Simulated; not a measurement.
# What PBE and r²SCAN cost for CaMg2O3

The system is a crystal of composition CaMg2O3. A run at the r²SCAN level (6 atoms, 12×12×4 k mesh) needed 30 s, on 1 thread of an Arm Neoverse N1, building on an earlier run. Every run below took under five minutes.

Cell: 6 atoms, space group P-3m1, edges of 3.149, 3.149 and 7.733 Å, angles of 90°, 90° and 120°, 11.07 Å³ per atom. Single points, computed with an electronic-structure code. Settings: a 12×12×4 k mesh; no spin polarisation. Each run used 1 thread of an Arm Neoverse N1.
- PBE (plane waves to 420 eV with PAW; also forces, stress, bands on a path, DOS, Bader charges and populations): 1.7 min; gap 4.13 eV, pressure 0.0 GPa
- r²SCAN (plane waves to 500 eV with PAW; started from an earlier run; also analysis of states): 30 s; gap 4.92 eV

No ratio is drawn from the two times, since the runs differ in settings.

The r²SCAN run was launched with `dft run input.yaml --threads 1 --pin off --max-ram 2560MiB --backend cpu --events-out ev --progress --plain --runs-dir out`.

Times are wall-clock times, each measured once on a shared host, where other jobs can slow it. The program was a development build of December 2026, and later builds may differ in speed. Gaps are read on the k mesh, which can miss the band edges. Results belong to these settings; their convergence is not shown here.
